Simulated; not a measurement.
The cost of calculations on Ba8Zr8O24F

The system is a supercell of composition Ba8Zr8O24F with a charge of −1 per cell. A run at the HSE06 level (41 atoms, 1×1×1 shifted k mesh) took 1.9 min, on 7 threads of an Arm Neoverse V2.

Cell: 41 atoms, edges of 8.362 Å, angles of 90°, 14.26 Å³ per atom. Single point with forces, populations and analysis of states, run with an electronic-structure code. Settings: plane waves to 420 eV with PAW; a 1×1×1 shifted k mesh; no spin polarisation; symmetry off. HSE06 took 1.9 min on 7 threads of an Arm Neoverse V2. Result: gap 5.00 eV, largest force 0.206 eV/Å.

Starting cell: 41 atoms, edges of 8.362 Å, angles of 90°, 14.26 Å³ per atom. Its atoms' positions may differ from those above. Relaxation of the atoms, computed with an electronic-structure code. Further output: populations. Settings: plane waves to 420 eV with PAW; a 1×1×1 shifted k mesh; no spin polarisation; symmetry off. PBEsol took 42 s on 7 threads of an Arm Neoverse V2. Result: gap 3.37 eV.

The HSE06 run was launched with:
    dft run in.yaml --threads 7 --pin off --max-ram 13300MiB --runs-dir r --events-out ev --progress --plain

Each time is the wall time of a single run on a host shared with other jobs, which makes it rough. The times of the program are those of a development build of December 2026. Gaps lie between the cell's highest filled and lowest empty level on the k mesh. The 1×1×1 mesh is coarse, and a denser one would cost more. Results belong to these settings; their convergence is not shown here.
